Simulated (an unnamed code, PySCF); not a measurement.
What PBE and MP2 cost for InCl2

InCl2 has 3 atoms, and is taken here as neutral and with spin multiplicity 2.

Neighbour distances: In–Cl 2.38 Å. Single points, run with the unnamed code. Settings: def2-SVP (62 functions); unrestricted; core potential. Hardware for each run: 1 thread of an Arm Neoverse V2.

Method   Energy (hartree)  Correlation energy (hartree)  Wall time  Notes
BLYP     −1110.27451       –                             5.1 s
PBE      −1109.94960       –                             1.7 s
r²SCAN   −1110.34186       –                             5.7 s
HF       −1108.01846       –                             0.76 s
B3LYP    −1110.41872       –                             2.8 s
PBE0-D4  −1110.02617       –                             2.9 s
ωB97M-V  −1110.23054       –                             14 s
B2PLYP   −1109.75462       –                             3.9 s      14 frozen orbitals
MP2      −1108.34010       −0.32164                      0.78 s     14 frozen orbitals
RPA@PBE  −1108.52277       −0.54679                      3.3 s      14 frozen orbitals
CCSD(T)  −1108.37810       −0.35964                      3.0 s      14 frozen orbitals

No ratio to PBE is drawn for the higher levels, because of different settings or searches for a lower state. MP2 gives 89 % of the correlation energy of CCSD(T).

Another geometry was used too. Neighbour distances: In–Cl 2.35 Å. Single points, run with PySCF 2.14.0. Settings: unrestricted; density fitting; core potential. Each one ran with 1 thread of an AMD EPYC (Zen 3).

Method     Basis                       Energy (hartree)  Correlation energy (hartree)  Dipole (D)  Notes
PBE-D4     def2-TZVPP (134 functions)  −1110.28206       –                             2.31
r²SCAN-D4  def2-TZVPP (134 functions)  −1110.66449       –                             2.48
ωB97M-V    def2-TZVPP (134 functions)  −1110.55335       –                             2.58
PBE-QIDH   def2-TZVPP (134 functions)  −1109.97409       –                             –           14 frozen orbitals
MP2        def2-QZVPP (222 functions)  −1109.22305       −0.85474                      –           14 frozen orbitals
CCSD(T)    def2-SVP (62 functions)     −1108.37841       −0.36037                      –           14 frozen orbitals

The MP2/def2-QZVPP run was launched with:
    python input.py

Times are wall-clock times, each measured once on a host shared with other jobs, which makes it rough. The times of the unnamed code are those of a development build of December 2026. Unless noted, its times include a search for a lower state from other starts. The results hold for the settings shown, and need not be converged.
